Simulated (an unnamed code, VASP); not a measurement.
# WBiN3: results and run times by method

The system is a crystal of composition WBiN3. A relaxation of cell and atoms at the r²SCAN+rVV10 level (10 atoms, 6×6×6 k mesh) finished in 97 s in the unnamed code, on 4 threads of an Arm Neoverse V2.

Starting cell: 10 atoms, space group R3c, edges of 5.697 Å, angles of 59.2°, 12.83 Å³ per atom. Relaxation of cell and atoms, run with the unnamed code. Settings: plane waves to 500 eV with PAW; a 6×6×6 k mesh; no spin polarisation. r²SCAN+rVV10 took 97 s on 4 threads of an Arm Neoverse V2. Result: relaxed volume 12.99 Å³/atom, gap 1.38 eV.

The cell is the same as at the start above. Single point with forces, stress and fields on a grid, run with VASP 6.6.1. Settings: plane waves to 600 eV with PAW (Bi_d, N, W_sv); a 4×4×4 k mesh; no spin polarisation; PBEsol. Result: gap 1.16 eV, pressure 0.7 GPa, largest force 0.163 eV/Å.

The r²SCAN+rVV10 run was launched with `dft run input.yaml --threads 4 --pin off --max-ram 4608MiB --backend cpu --events-out ev --progress --plain --runs-dir out`.

Each time is the wall time of a single run on a shared host, where other jobs can slow it. The times of the unnamed code are those of a development build of December 2026. Gaps are read on the k mesh, which can miss the band edges. The results hold for the settings shown, and need not be converged.
